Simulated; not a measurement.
Timings for MgSiH3: PBE, CCSD(T) and more

MgSiH3 has 5 atoms, and is taken here with a charge of +1 and with spin multiplicity 1. A run at the CCSD(T)/def2-TZVPP level (116 basis functions) finished in 5.0 s, on 2 threads of an Arm Neoverse V1. Every run below took under ten seconds.

Neighbour distances: Mg–Si 2.44 Å, Si–H 1.58 Å, Mg–H 2.00 Å. Single points, run with an electronic-structure code. Settings: def2-TZVPP (116 functions). Each one ran with 2 threads of an Arm Neoverse V1.

Method     Energy (hartree)  Correlation energy (hartree)  HOMO–LUMO gap (eV)  Wall time  Notes
PBE-D4     −490.80763        –                             –                   1.0 s
r²SCAN-D4  −491.02578        –                             –                   2.0 s
B3LYP-D4   −491.12944        –                             –                   1.4 s
PBE0-D4    −490.85203        –                             3.92                1.2 s
ωB97M-V    −491.03642        –                             –                   4.5 s
CCSD(T)    −490.37047        −0.36608                      –                   5.0 s      6 frozen orbitals

On like hardware and at like settings, r²SCAN-D4 took about 2.0 times as long as PBE-D4, ωB97M-V about 4.5 times and CCSD(T) about 5.0 times.

The CCSD(T) run was launched with:
    dft run in.yaml --threads 2 --pin off --events-out ev --progress --plain --max-ram 4352MiB

Each time is the wall time of a single run on a shared host, where other jobs can slow it. The times of the program are those of a development build of December 2026. Unless noted, its times include a search for a lower state from other starts. The results hold for the settings shown, and need not be converged.
